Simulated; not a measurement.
# The cost of calculations on Ga2SbAs

The system is a crystal of composition Ga2SbAs. A run at the HSE06 level (8 atoms, 4×2×2 k mesh) took 97 s, on one NVIDIA H100 GPU and 2 threads of an AMD EPYC 7R13 (Zen 3).

Cell: 8 atoms, space group Pmn2_1, edges of 4.164, 7.207 and 6.846 Å, angles of 90°, 25.68 Å³ per atom. Single points with forces, stress and bands on a path, run with an electronic-structure code. Settings: no spin polarisation.
- PBE (plane waves to 420 eV with PAW; 6×4×4 mesh): 59 s on 2 threads of an AMD EPYC 7R13 (Zen 3); no gap, pressure 2.3 GPa, largest force 0.046 eV/Å
- r²SCAN (plane waves to 500 eV with PAW; 6×4×4 mesh): 42 s on 2 threads of an AMD EPYC 7R13 (Zen 3); gap 0.14 eV, pressure 0.0 GPa, largest force 0.003 eV/Å
- HSE06 (plane waves to 420 eV with PAW; 4×2×2 mesh; also fields on a grid): 97 s on one NVIDIA H100 GPU and 2 threads of an AMD EPYC 7R13 (Zen 3); gap 0.52 eV, pressure 0.2 GPa, largest force 0.061 eV/Å

No ratio to PBE is drawn for r²SCAN or HSE06, since the runs differ in hardware or settings.

Starting cell: 8 atoms, space group Pmn2_1, edges of 4.234, 8.474 and 5.964 Å, angles of 90°, 26.75 Å³ per atom. Relaxation of cell and atoms, computed with an electronic-structure code. Further output: fields on a grid. Settings: plane waves to 500 eV with PAW; a 6×4×4 k mesh; no spin polarisation. r²SCAN took 1.9 min on 4 threads of an Arm Neoverse V2. Result: relaxed volume 25.67 Å³/atom, gap 0.34 eV.

The r²SCAN (relaxation) run was launched with `dft run input.yaml --threads 4 --pin off --max-ram 6451MiB --backend cpu --events-out ev --progress --plain --runs-dir out`.

Each time is the wall time of a single run on a host shared with other jobs, which makes it rough. Other jobs may have used the GPU too. The program was a development build of December 2026, and later builds may differ in speed. Gaps are read on the k mesh, which can miss the band edges. Results belong to these settings; their convergence is not shown here.
